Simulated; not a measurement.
# The cost of calculations on Ga4N4H14

Ga4N4H14 has 22 atoms, and is taken here with a charge of −1 and with spin multiplicity 2. A run at the PBE0-D4/def2-TZVP level (400 basis functions) took 11 s, on one NVIDIA H100 GPU and 2 threads of an AMD EPYC 7R13 (Zen 3). Every run below took under a minute.

Neighbour distances: Ga–N 1.96 to 2.05 Å, Ga–H 1.56 to 1.58 Å, N–H 1.02 to 1.03 Å. Single points, computed with an electronic-structure code. Settings: def2-TZVP (400 functions); unrestricted; no search from other starts. Hardware for each run: one NVIDIA H100 GPU and 2 threads of an AMD EPYC 7R13 (Zen 3).

| Method | Energy (hartree) | Wall time | Notes |
| --- | --- | --- | --- |
| PBE-D4 | −7925.68475 | 4.7 s | started from an earlier run |
| PBE0-D4 | −7925.85958 | 11 s |  |
| r²SCAN0-D4 | −7926.82652 | 20 s | started from an earlier run |

No ratio to PBE-D4 is drawn for PBE0-D4 or r²SCAN0-D4, because of different settings or a start from an earlier run. The highest filled level lies above zero in at least one run, where the extra charge is then held only by the finite basis.

The PBE0-D4 run was launched with `dft run in.yaml --threads 2 --pin off --events-out ev --progress --plain --max-ram 22528MiB --backend cuda --devices 0, --max-vram 18GiB`.

Times are wall-clock times, each measured once on a host shared with other jobs, which makes it rough. Other jobs may have used the GPU too. The times of the program are those of a development build of December 2026. The results hold for the settings shown, and need not be converged.
